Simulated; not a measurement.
# Cd7Te7 at 3 levels of theory: results, times and hardware

Cd7Te7 has 14 atoms, and is taken here with a charge of −1 and with spin multiplicity 2. A run at the PBE0-D4/def2-TZVP level (630 basis functions) needed 14 s, on one NVIDIA H100 GPU and 2 threads of an AMD EPYC 7R13 (Zen 3).

Neighbour distances: Te–Te 3.06 Å, Cd–Te 2.68 to 3.14 Å, Cd–Cd 3.22 to 3.45 Å. Single points, computed with an electronic-structure code. Settings: def2-TZVP (630 functions); unrestricted; no search from other starts; density fitting; core potential. Hardware for each run: one NVIDIA H100 GPU and 2 threads of an AMD EPYC 7R13 (Zen 3).
- PBE-D4 (started from an earlier run): 8.5 s; energy −3051.31282 hartree
- PBE0-D4: 14 s; energy −3051.36237 hartree
- r²SCAN0-D4 (started from an earlier run): 15 s; energy −3051.98835 hartree

No ratio to PBE-D4 is drawn for PBE0-D4 or r²SCAN0-D4, because of different settings or a start from an earlier run.

The PBE0-D4 run was launched with `dft run in.yaml --threads 2 --pin off --events-out ev --progress --plain --max-ram 31744MiB --backend cuda --devices 0, --max-vram 18GiB`.

Times are wall-clock times, each measured once on a shared host, where other jobs can slow it. Other jobs may have used the GPU too. The times of the program are those of a development build of December 2026. Results belong to these settings; their convergence is not shown here.
